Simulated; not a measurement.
CH7Cl2NSi2: results and run times by method

CH7Cl2NSi2 (SMILES CN([SiH2]Cl)[SiH2]Cl) has 13 atoms, and is taken here as neutral and with spin multiplicity 1. A run at the CCSD(T)/def2-TZVPP level (328 basis functions) finished in 6.0 s, on one NVIDIA H100 GPU and 2 threads of an AMD EPYC 7R13 (Zen 3). Every run below took under ten seconds.

Neighbour distances include: Si–Cl 2.06 Å, Si–N 1.71 to 1.72 Å, C–N 1.47 Å, Si–H 1.48 Å. Single points, computed with an electronic-structure code. Each run used one NVIDIA H100 GPU and 2 threads of an AMD EPYC 7R13 (Zen 3).

Method     Basis                       Energy (hartree)  Correlation energy (hartree)  HOMO–LUMO gap (eV)  Dipole (D)  Wall time  Notes
PBE-D4     def2-TZVPP (328 functions)  −1595.89482       –                             5.87                0.89        2.3 s      also forces
r²SCAN-D4  def2-TZVPP (328 functions)  −1596.52707       –                             6.50                0.90        2.8 s      also forces
PBE0-D4    def2-TZVPP (328 functions)  −1596.04177       –                             8.06                –           3.2 s
ωB97M-V    def2-TZVPP (328 functions)  −1596.55996       –                             12.09               0.86        7.5 s      also forces
ωB97X-V    def2-TZVPP (328 functions)  −1596.44032       –                             12.48               –           2.7 s
B2PLYP     def2-TZVPP (328 functions)  −1596.10951       –                             –                   –           3.1 s      22 frozen orbitals
MP2        def2-QZVPP (604 functions)  −1594.64516       −1.09032                      –                   –           3.9 s      22 frozen orbitals
CCSD(T)    def2-TZVPP (328 functions)  −1594.63017       −1.12421                      –                   –           6.0 s      22 frozen orbitals

No ratio to PBE-D4/def2-TZVPP is drawn for the higher levels, because of different settings or a GPU on a shared host.

The CCSD(T)/def2-TZVPP run was launched with:
    dft run in.yaml --threads 2 --pin off --events-out ev --progress --plain --max-ram 22528MiB --backend cuda --devices 0, --max-vram 18GiB

Times are wall-clock times, each measured once on a host shared with other jobs, which makes it rough. Other jobs may have used the GPU too. The program was a development build of December 2026, and later builds may differ in speed. Unless noted, its times include a search for a lower state from other starts. The results hold for the settings shown, and need not be converged.
